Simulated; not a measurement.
# How long does CCSD(T) take for Be4F6?

Be4F6 has 10 atoms, and is taken here with a charge of +1 and with spin multiplicity 2. A run at the CCSD(T)/def2-SVP level (120 basis functions) finished in 71 s, on 4 threads of an Intel Xeon 6975P-C (Granite Rapids), building on an earlier run. Every run below took under five minutes.

Neighbour distances: Be–F 1.40 to 1.72 Å. Single points, computed with an electronic-structure code. Settings: unrestricted; no search from other starts. Each run used 4 threads of an Intel Xeon 6975P-C (Granite Rapids).

| Method | Basis | Energy (hartree) | Correlation energy (hartree) | Wall time | Notes |
| --- | --- | --- | --- | --- | --- |
| PBE-D4 | def2-TZVP (262 functions) | −657.85444 | – | 3.8 s | started from an earlier run; also forces |
| r²SCAN-D4 | def2-TZVP (262 functions) | −658.27581 | – | 6.0 s | started from an earlier run |
| HF | STO-3G (50 functions) | −646.45117 | – | 0.55 s |  |
| BHLYP-D4 | def2-TZVP (262 functions) | −658.32903 | – | 5.5 s | started from an earlier run |
| PBE0-D4 | def2-TZVP (262 functions) | −657.86238 | – | 5.5 s | started from an earlier run |
| r²SCAN0-D4 | def2-TZVP (262 functions) | −658.18545 | – | 7.5 s | started from an earlier run |
| MP2 | def2-TZVP (262 functions) | −657.45992 | −1.76209 | 6.5 s | 6 frozen orbitals; started from an earlier run |
| CCSD(T) | def2-SVP (120 functions) | −656.13608 | −1.26089 | 71 s | 6 frozen orbitals; started from an earlier run |

No ratio to PBE-D4/def2-TZVP is drawn for the higher levels, since the runs differ in settings. The T1 diagnostic reaches 0.048, so coupled cluster is less dependable here than usual.

The CCSD(T)/def2-SVP run was launched with `dft run in.yaml --threads 4 --pin off --events-out ev --progress --plain --max-ram 4787MiB`.

Times are wall-clock times, each measured once on a shared host, where other jobs can slow it. The program was a development build of December 2026, and later builds may differ in speed. The results hold for the settings shown, and need not be converged.
